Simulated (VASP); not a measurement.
# Timings for InSbO4: PBE and r²SCAN

The system is a periodic cell of composition InSbO4. A run at the r²SCAN level (24 atoms, 4×5×4 k mesh) finished in 14 min in VASP, on one NVIDIA H100 GPU and 4 MPI ranks on an AMD EPYC 7R13 (Zen 3).

Cell: 24 atoms, space group P2_1/c, edges of 7.522, 5.245 and 7.433 Å, angles of 90°, 100.8° and 90°, 12.00 Å³ per atom. Single points with forces and stress, computed with VASP 6.6.1. Settings: no spin polarisation.

| Method | Basis | k mesh | Gap (eV) | Pressure (GPa) | Largest force (eV/Å) | Wall time | Hardware | Notes |
| --- | --- | --- | --- | --- | --- | --- | --- | --- |
| PBE | PAW (In_d, O, Sb), 600 eV | 4×4×4 | 1.25 | 7.5 | 0.308 | 22 min | 1 MPI rank, Intel Xeon | also fields on a grid |
| r²SCAN | PAW (In_d, O, Sb), 580 eV | 4×5×4 | 1.84 | 0.1 | 0.018 | 14 min | 1 × NVIDIA H100 + 4 MPI ranks, AMD EPYC 7R13 (Zen 3) | also field gradients |

No cost ratio is given, since the runs differ in hardware and settings. The time of r²SCAN includes a first step with PBE, which took 5.3 min. A busy host probably lengthened the run of r²SCAN.

Each step of the r²SCAN run was launched with `mpirun -np 4 vasp_std > vasp.out`.

Times are wall-clock times, each measured once on a shared host, where other jobs can slow it. Other jobs may have used the GPU too. Gaps are read on the k mesh, which can miss the band edges. Results belong to these settings; their convergence is not shown here.
